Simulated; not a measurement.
# C2HLiN: results and run times by method

C2HLiN (SMILES [Li][C]=C=N) has 5 atoms, and is taken here as neutral and with spin multiplicity 2. A run at the r²SCAN-D4/def2-SVP level (56 basis functions) needed 2.7 s, on 1 thread of an Arm Neoverse V1.

Neighbour distances: C–N 1.26 Å, C–C 1.26 Å, Li–C 1.84 Å, N–H 1.01 Å. Single points, run with an electronic-structure code. Settings: unrestricted. Each one ran with 1 thread of an Arm Neoverse V1.

| Method | Basis | Energy (hartree) | Wall time | Notes |
| --- | --- | --- | --- | --- |
| r²SCAN-D4 | def2-SVP (56 functions) | −138.79698 | 2.7 s | no search from other starts |
| HF | STO-3G (21 functions) | −136.33380 | 0.22 s |  |

No cost ratio is given, since the runs differ in settings. ⟨S²⟩ of the unrestricted determinant reaches 1.08, against 0.75 for a pure spin state.

The r²SCAN-D4/def2-SVP run was launched with `dft run input.yaml --threads 1 --pin off --max-ram 2610MiB --events-out events.jsonl --progress --plain --runs-dir runs`.

Times are wall-clock times, each measured once on a host shared with other jobs, which makes it rough. The times of the program are those of a development build of December 2026. Unless noted, its times include a search for a lower state from other starts. Results belong to these settings; their convergence is not shown here.
